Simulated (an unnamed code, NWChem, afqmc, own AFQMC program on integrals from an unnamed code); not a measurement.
# What PBE cost for CHO3

CHO3 (SMILES O=C([O-])O) has 5 atoms, and is taken here with a charge of −1 and with spin multiplicity 1.

Neighbour distances at the start: C–O 1.23 to 1.43 Å, O–H 0.96 Å. Geometry optimisations, run with the unnamed code. Settings: def2-TZVPPD (174 functions).

| Method | Energy (hartree) | Correlation energy (hartree) | Wall time | Hardware | Notes |
| --- | --- | --- | --- | --- | --- |
| PBE-D4 | −264.31547 | – | 15 s | 2 threads, Arm Neoverse V1 |  |
| r²SCAN-D4 | −264.45369 | – | 27 s | 2 threads, Arm Neoverse V1 |  |
| B3LYP-D4 | −264.58754 | – | 26 s | 2 threads, Arm Neoverse V1 |  |
| B2PLYP | −264.41174 | – | 79 s | 2 threads, Arm Neoverse V1 | 4 frozen orbitals |
| MP2 | −264.08720 | −0.87629 | 38 s | 2 threads, Arm Neoverse V2 | 4 frozen orbitals |

No ratio to PBE-D4 is drawn for the higher levels, because of different hardware or settings or possibly different numbers of steps.

Another geometry was used too. Neighbour distances: C–O 1.23 to 1.42 Å, O–H 0.96 Å. Single point, run with afqmc (an in-house AFQMC program). Settings: def2-TZVPD (166 functions); 24 correlated electrons; integrals made beforehand. AFQMC/HF (phaseless, with the HF trial state; statistical error 1.58 millihartree) result: energy −264.12412 hartree.

The geometry is the same as just above. Single points, computed with the unnamed code.

| Method | Basis | Energy (hartree) | Correlation energy (hartree) | Wall time | Hardware | Notes |
| --- | --- | --- | --- | --- | --- | --- |
| PBE | def2-TZVPD (166 functions) | −264.31032 | – | 2.8 s | 1 thread, AMD EPYC 7R13 (Zen 3) | unrestricted |
| HF | def2-TZVPD (166 functions) | −263.21169 | – | 2.2 s | 1 × NVIDIA H100 + 1 thread, AMD EPYC 7R13 (Zen 3) | unrestricted |
| CCSD(T) | def2-TZVPPD (174 functions) | −264.11964 | −0.90672 | 2.7 s | 1 × NVIDIA H100 + 1 thread, AMD EPYC 7R13 (Zen 3) | 4 frozen orbitals |

No ratio to PBE/def2-TZVPD is drawn for CCSD(T)/def2-TZVPPD, since the runs differ in hardware and settings. The highest filled level lies above zero in at least one run, where the extra charge is then held only by the finite basis.

Neighbour distances: C–O 1.23 to 1.43 Å, O–H 0.96 Å. Single points, run with NWChem 7.3.0.

| Method | Basis | Energy (hartree) | HOMO–LUMO gap (eV) | Notes |
| --- | --- | --- | --- | --- |
| revPBE-D3(0) | jun-cc-pV(D+d)Z | −264.42832 | – |  |
| TPSS-D3(0) | 6-311+G** (94 functions) | −264.57553 | – |  |
| PBE0 | 6-311+G** (94 functions) | −264.26524 | 6.12 | also forces |

No ratio to revPBE-D3(0)/jun-cc-pV(D+d)Z is drawn for TPSS-D3(0)/6-311+G** or PBE0/6-311+G**, since the runs differ in hardware and settings.

The AFQMC/HF/def2-TZVPD run was launched with `afqmc ham --method phaseless --trial hf --walkers 700 --populations 10 --least-time 40 --time-step 0.005 --steps-per-block 20 --equilibration-blocks 112 --max-blocks 4000 --target-error 0.0014999999999999998 --factor-cut 1e-05 --seed 5340 --taylor-order 6`.

Each time is the wall time of a single run on a shared host, where other jobs can slow it. Other jobs may have used the GPU too. The times of the unnamed code are those of a development build of December 2026. Unless noted, its times include a search for a lower state from other starts. The results hold for the settings shown, and need not be converged.
